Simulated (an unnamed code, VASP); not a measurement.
# What PBEsol and HSE06 cost for Ga4Al2Sb6

The system is an interface cell of composition Ga4Al2Sb6. A run at the HSE06 level (12 atoms, 4×3×1 k mesh) took 38 min in VASP, with 1 MPI rank on an AMD EPYC (Zen 5).

Cell: 12 atoms, edges of 4.323, 6.113 and 13.020 Å, angles of 90°. Single points with forces and stress, run with VASP 6.6.1. Settings: plane waves to 400 eV with PAW (Al, Ga_d, Sb); no spin polarisation.

| Method | k mesh | Gap (eV) | Largest force (eV/Å) | Wall time | Hardware | Notes |
| --- | --- | --- | --- | --- | --- | --- |
| PBEsol | 6×4×2 | 0.45 | 0.022 | 4.6 min | 1 MPI rank, Intel Xeon |  |
| HSE06 | 4×3×1 | 1.31 | 0.045 | 38 min | 1 MPI rank, AMD EPYC (Zen 5) | PRECFOCK = Fast |

No cost ratio is given, since the runs differ in hardware and settings. The time of HSE06 includes a first step with PBE, which took 62 s.

The cell is the same as above. Single point with forces, populations and analysis of states, run with the unnamed code. Settings: plane waves to 420 eV with PAW; a 4×3×1 k mesh; no spin polarisation. HSE06 result: gap 1.29 eV, largest force 0.049 eV/Å.

Each step of the HSE06 (VASP) run was launched with `mpirun -np 1 vasp_std > vasp.out`.

Each time is the wall time of a single run on a host shared with other jobs, which makes it rough. The unnamed code was a development build of December 2026. Gaps lie between the cell's highest filled and lowest empty level on the k mesh. Results belong to these settings; their convergence is not shown here.
